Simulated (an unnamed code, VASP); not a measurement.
# LiGaH4 at 2 levels of theory: results, times and hardware

The system is a crystal of composition LiGaH4. A relaxation of cell and atoms at the r²SCAN+rVV10 level (6 atoms, 8×8×6 k mesh) took 26 min in VASP, with 1 MPI rank on an Intel Xeon.

Starting cell: 6 atoms, space group P4/mmm, edges of 3.220, 3.220 and 4.379 Å, angles of 90°, 7.57 Å³ per atom. Relaxation of cell and atoms, run with VASP 6.6.1. Settings: plane waves to 830 eV with PAW (Ga_d, H, Li_sv); an 8×8×6 k mesh; no spin polarisation. r²SCAN+rVV10 took 26 min with 1 MPI rank on an Intel Xeon. Result: relaxed volume 7.49 Å³/atom, no gap.

The time of r²SCAN+rVV10 includes a first relaxation with PBE, which took 7.3 min.

Starting cell: 6 atoms, space group P4/mmm, edges of 3.611, 3.611 and 5.197 Å, angles of 90°, 11.30 Å³ per atom. Relaxation of cell and atoms, computed with the unnamed code. Settings: plane waves to 420 eV with PAW; a 6×6×4 k mesh; no spin polarisation; PBEsol. Result: relaxed volume 7.57 Å³/atom, no gap.

Each step of the r²SCAN+rVV10 run was launched with `mpirun -np 1 vasp_std > vasp.out`.

Times are wall-clock times, each measured once on a host shared with other jobs, which makes it rough. The results hold for the settings shown, and need not be converged.
